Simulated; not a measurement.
# How long does r²SCAN take for CH4LiN?

CH4LiN has 7 atoms, and is taken here as neutral and with spin multiplicity 1. A run at the r²SCAN-D4/def2-SVP level (57 basis functions) took 1.1 s, on 1 thread of an Intel Xeon Platinum 8375C (Ice Lake). Every run below took under ten seconds.

Neighbour distances include: C–N 1.31 Å, Li–N 1.79 Å, Li–C 2.18 Å, N–H 1.02 Å. No bond of normal length joins CH2LiN, H and H, which come within 0.81 Å. Single points, computed with an electronic-structure code. Each one ran with 1 thread of an Intel Xeon Platinum 8375C (Ice Lake).

| Method | Basis | Energy (hartree) | HOMO–LUMO gap (eV) | Wall time | Notes |
| --- | --- | --- | --- | --- | --- |
| r²SCAN-D4 | def2-SVP (57 functions) | −102.54490 | 2.69 | 1.1 s | no search from other starts |
| HF | STO-3G (19 functions) | −100.65733 | – | 0.10 s |  |

No cost ratio is given, since the runs differ in settings.

The r²SCAN-D4/def2-SVP run was launched with `dft run input.yaml --threads 1 --pin off --max-ram 2610MiB --events-out events.jsonl --progress --plain --runs-dir runs`.

Each time is the wall time of a single run on a host shared with other jobs, which makes it rough. The times of the program are those of a development build of December 2026. Unless noted, its times include a search for a lower state from other starts. The results hold for the settings shown, and need not be converged.
